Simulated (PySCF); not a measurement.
# C6H16BN: results and run times by method

C6H16BN (SMILES [BH3-][N+](C)(C)CC1CC1) has 24 atoms, and is taken here as neutral and with spin multiplicity 1. An NMR calculation at the PBE0/pcSseg-1 level (216 basis functions) took 2.5 min in PySCF, on 1 thread of an Intel Xeon at 2.5 GHz. Every run below took under five minutes.

Neighbour distances include: C–N 1.47 to 1.49 Å, B–N 1.64 Å, C–C 1.50 Å, C–H 1.09 to 1.10 Å. NMR calculations, computed with PySCF 2.14.0 (with in-house routines). Settings: pcSseg-1 (216 functions); density fitting. Hardware for each run: 1 thread of an Intel Xeon at 2.5 GHz.
- CAM-B3LYP: 2.0 min; mean C shielding 151.5 ppm, mean H shielding 29.59 ppm, HOMO–LUMO gap 10.86 eV
- PBE0 (also field gradients and fields on a grid): 2.5 min; mean C shielding 153.5 ppm, mean H shielding 29.51 ppm, HOMO–LUMO gap 8.55 eV

No cost ratio is given, since the runs differ in settings.

Times are wall-clock times, each measured once on a shared host, where other jobs can slow it. Results belong to these settings; their convergence is not shown here.
